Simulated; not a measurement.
# NH3S2O: results and run times by method

NH3S2O (SMILES NSOS) has 7 atoms, and is taken here as neutral and with spin multiplicity 1. A run at the r²SCAN-D4/def2-SVP level (79 basis functions) took 1.3 s, on 2 threads of an Intel Xeon 6975P-C (Granite Rapids). Every run below took under ten seconds.

Neighbour distances: S–O 1.66 to 1.69 Å, N–S 1.66 Å, S–H 1.34 Å, N–H 1.01 Å. Single points, computed with an electronic-structure code. Each one ran with 2 threads of an Intel Xeon 6975P-C (Granite Rapids).

| Method | Basis | Energy (hartree) | Wall time | Notes |
| --- | --- | --- | --- | --- |
| r²SCAN-D4 | def2-SVP (79 functions) | −927.61741 | 1.3 s | no search from other starts |
| HF | STO-3G (31 functions) | −915.59561 | 0.16 s |  |

No cost ratio is given, since the runs differ in settings.

The r²SCAN-D4/def2-SVP run was launched with `dft run input.yaml --threads 2 --pin off --max-ram 4350MiB --events-out events.jsonl --progress --plain --runs-dir runs`.

Times are wall-clock times, each measured once on a host shared with other jobs, which makes it rough. The program was a development build of December 2026, and later builds may differ in speed. Unless noted, its times include a search for a lower state from other starts. The results hold for the settings shown, and need not be converged.
